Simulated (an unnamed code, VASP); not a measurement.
# The cost of calculations on NaAlBr4

The system is a crystal of composition NaAlBr4. A relaxation of cell and atoms at the r²SCAN+rVV10 level (6 atoms, 6×6×4 k mesh) finished in 38 min in VASP, with 1 MPI rank on an AMD EPYC (Zen 5).

Starting cell: 6 atoms, space group P4/mmm, edges of 4.689, 4.689 and 7.096 Å, angles of 90°, 26.00 Å³ per atom. Relaxation of cell and atoms, run with VASP 6.6.1. Settings: plane waves to 550 eV with PAW (Al, Br, Na_pv); a 6×6×4 k mesh; no spin polarisation. r²SCAN+rVV10 took 38 min with 1 MPI rank on an AMD EPYC (Zen 5). Result: relaxed volume 25.91 Å³/atom, no gap.

The time of r²SCAN+rVV10 includes a first relaxation with PBE, which took 4.9 min.

Starting cell: 6 atoms, space group P4/mmm, edges of 5.000, 5.000 and 7.195 Å, angles of 90°, 29.98 Å³ per atom. Relaxation of cell and atoms, computed with the unnamed code. Further output: fields on a grid. Settings: plane waves to 420 eV with PAW; a 4×4×4 k mesh; no spin polarisation; PBEsol. Result: relaxed volume 26.00 Å³/atom, no gap.

Each step of the r²SCAN+rVV10 run was launched with `mpirun -np 1 vasp_std > vasp.out`.

Each time is the wall time of a single run on a host shared with other jobs, which makes it rough. The unnamed code was a development build of December 2026. Results belong to these settings; their convergence is not shown here.
